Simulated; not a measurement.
# BSnNH6: results and run times by method

BSnNH6 has 9 atoms, and is taken here with a charge of +1 and with spin multiplicity 2. A run at the PBE-QIDH/def2-TZVP level (148 basis functions) took 10 s, on 2 threads of an Arm Neoverse V2.

Neighbour distances include: B–Sn 2.25 Å, B–N 1.38 Å, Sn–H 1.71 to 1.72 Å, N–H 1.01 Å. Single points, computed with an electronic-structure code. Settings: core potential. Hardware for each run: 2 threads of an Arm Neoverse V2.

| Method | Basis | Energy (hartree) | Wall time | Notes |
| --- | --- | --- | --- | --- |
| PBE | def2-TZVPP (196 functions) | −297.08156 | 12 s | restricted open-shell |
| PBE-QIDH | def2-TZVP (148 functions) | −296.87870 | 10 s | 6 frozen orbitals; unrestricted |

No cost ratio is given, since the runs differ in settings.

The PBE-QIDH/def2-TZVP run was launched with `dft run in.yaml --threads 2 --pin off --events-out ev --progress --plain --max-ram 4352MiB`.

Times are wall-clock times, each measured once on a host shared with other jobs, which makes it rough. The times of the program are those of a development build of December 2026. Unless noted, its times include a search for a lower state from other starts. Results belong to these settings; their convergence is not shown here.
